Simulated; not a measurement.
# C4H4F4S: results and run times by method

C4H4F4S (SMILES FC1SCC1C(F)(F)F) has 13 atoms, and is taken here as neutral and with spin multiplicity 3, which need not be its ground state. A run at the PBE0/def2-SVPD level (231 basis functions) needed 12 s, on 4 threads of an Arm Neoverse V2. Every run below took under a minute.

Neighbour distances: C–S 1.85 Å, C–F 1.34 to 1.36 Å, C–C 1.51 to 1.54 Å, C–H 1.10 Å. Single point, run with an electronic-structure code. Settings: def2-SVPD (231 functions); unrestricted. PBE0 took 12 s on 4 threads of an Arm Neoverse V2. Result: energy −951.03695 hartree.

Another geometry was used too. Neighbour distances: C–S 1.84 Å, C–F 1.34 to 1.35 Å, C–C 1.52 to 1.53 Å, C–H 1.09 Å. Single point, run with an electronic-structure code. Settings: def2-SVP (150 functions); unrestricted; no search from other starts. r²SCAN-D4 took 5.4 s on 4 threads of an Arm Neoverse V2. Result: energy −951.39489 hartree.

The PBE0/def2-SVPD run was launched with `dft run input.yaml --threads 4 --pin off --max-ram 7830MiB --events-out events.jsonl --progress --plain --runs-dir runs`.

Times are wall-clock times, each measured once on a host shared with other jobs, which makes it rough. The program was a development build of December 2026, and later builds may differ in speed. Unless noted, its times include a search for a lower state from other starts. The results hold for the settings shown, and need not be converged.
